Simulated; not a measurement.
# How long does CCSD(T) take for Sn2Si2H3F?

Sn2Si2H3F has 8 atoms, and is taken here as neutral and with spin multiplicity 1. A run at the CCSD(T)/def2-SVP level (117 basis functions) finished in 31 s, on 2 threads of an Intel Xeon Platinum 8259CL (Cascade Lake). Every run below took under a minute.

Neighbour distances include: Sn–Sn 3.11 Å, Sn–Si 2.55 to 2.76 Å, Sn–F 1.98 Å, Si–Si 2.17 Å. Single points, run with an electronic-structure code. Settings: core potential. Hardware for each run: 2 threads of an Intel Xeon Platinum 8259CL (Cascade Lake).

| Method | Basis | Energy (hartree) | Correlation energy (hartree) | Wall time | Notes |
| --- | --- | --- | --- | --- | --- |
| MP2 | def2-TZVPP (257 functions) | −1106.89954 | −1.13348 | 19 s | 19 frozen orbitals |
| CCSD(T) | def2-SVP (117 functions) | −1106.07696 | −0.65972 | 31 s | 19 frozen orbitals |

No ratio is drawn from the two times, since the runs differ in settings.

The CCSD(T)/def2-SVP run was launched with `dft run input.yaml --threads 2 --pin off --max-ram 4350MiB --events-out events.jsonl --progress --plain --runs-dir runs`.

Times are wall-clock times, each measured once on a host shared with other jobs, which makes it rough. The times of the program are those of a development build of December 2026. Unless noted, its times include a search for a lower state from other starts. The results hold for the settings shown, and need not be converged.
